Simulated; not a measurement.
YbAuSi: results and run times by method

The system is a crystal of composition YbAuSi. A relaxation of cell and atoms at the r²SCAN level (6 atoms, 8×8×8 k mesh) needed 2.3 min, on 8 threads of an Arm Neoverse V1.

Starting cell: 6 atoms, space group Imm2, edges of 5.631 Å, angles of 133.9°, 102.5° and 95.2°, 19.68 Å³ per atom. Relaxations of cell and atoms, computed with an electronic-structure code. Settings: an 8×8×8 k mesh; no spin polarisation.

Method  Basis        Relaxed volume (Å³/atom)  Gap (eV)  Wall time  Hardware                                        Notes
PBE     PAW, 420 eV  19.93                     none      39 s       8 threads, Intel Xeon 6975P-C (Granite Rapids)
PBEsol  PAW, 420 eV  18.97                     none      27 s       8 threads, Intel Xeon 6975P-C (Granite Rapids)
r²SCAN  PAW, 500 eV  19.52                     none      2.3 min    8 threads, Arm Neoverse V1                      also fields on a grid

No ratio to PBE is drawn for r²SCAN, since the runs differ in hardware and settings.

The r²SCAN run was launched with:
    dft run input.yaml --threads 8 --pin off --max-ram 14336MiB --backend cpu --events-out ev --progress --plain --runs-dir out

Times are wall-clock times, each measured once on a shared host, where other jobs can slow it. The times of the program are those of a development build of December 2026. The results hold for the settings shown, and need not be converged.
